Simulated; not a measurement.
# C3H5ClSi: results and run times by method

C3H5ClSi (SMILES ClCC1=C[SiH2]1) has 10 atoms, and is taken here as neutral and with spin multiplicity 1. A run at the CCSD(T)/def2-TZVPP level (247 basis functions) took 73 s, on 4 threads of an Intel Xeon Platinum 8259CL (Cascade Lake). Every run below took under five minutes.

Neighbour distances include: C–Cl 1.79 Å, Si–C 1.81 Å, C–C 1.33 to 1.47 Å, Si–H 1.48 Å. Single points, computed with an electronic-structure code. Each one ran with 4 threads of an Intel Xeon Platinum 8259CL (Cascade Lake).

| Method | Basis | Energy (hartree) | Correlation energy (hartree) | HOMO–LUMO gap (eV) | Dipole (D) | Wall time | Notes |
| --- | --- | --- | --- | --- | --- | --- | --- |
| LDA | def2-TZVPP (247 functions) | −863.26858 | – | 4.73 | – | 1.8 s |  |
| revPBE-D4 | def2-TZVPP (247 functions) | −866.86221 | – | 4.88 | – | 2.2 s |  |
| B97M-V | def2-TZVPP (247 functions) | −866.82569 | – | 5.47 | – | 7.5 s |  |
| r²SCAN-D4 | def2-TZVPP (247 functions) | −866.88491 | – | 5.30 | 1.88 | 4.4 s | also forces |
| HSE06-D4 | def2-TZVPP (247 functions) | −866.58082 | – | 6.29 | – | 4.5 s |  |
| LC-ωPBE | def2-TZVPP (247 functions) | −866.70996 | – | 12.09 | – | 2.9 s |  |
| PBE0-D4 | def2-TZVPP (247 functions) | −866.60256 | – | 7.07 | – | 3.3 s |  |
| PBE-QIDH | def2-TZVPP (247 functions) | −866.40586 | – | – | – | 6.0 s | 13 frozen orbitals |
| MP2 | def2-QZVPP (461 functions) | −865.81243 | −0.84700 | – | – | 22 s | 13 frozen orbitals |
| RPA@PBE | def2-TZVPP (247 functions) | −866.20315 | −1.32055 | – | – | 4.4 s | 13 frozen orbitals |
| CCSD(T) | def2-TZVPP (247 functions) | −865.81451 | −0.87591 | – | – | 73 s | 13 frozen orbitals |

At the same numerical settings on the same kind of machine, PBE-QIDH/def2-TZVPP took about 3.4 times as long as LDA/def2-TZVPP, RPA@PBE/def2-TZVPP about 2.5 times and CCSD(T)/def2-TZVPP about 42 times. No ratio to LDA/def2-TZVPP is drawn for r²SCAN-D4/def2-TZVPP or MP2/def2-QZVPP, since the runs differ in settings.

Each time is the wall time of a single run on a host shared with other jobs, which makes it rough. The times of the program are those of a development build of December 2026. Unless noted, its times include a search for a lower state from other starts. The results hold for the settings shown, and need not be converged.
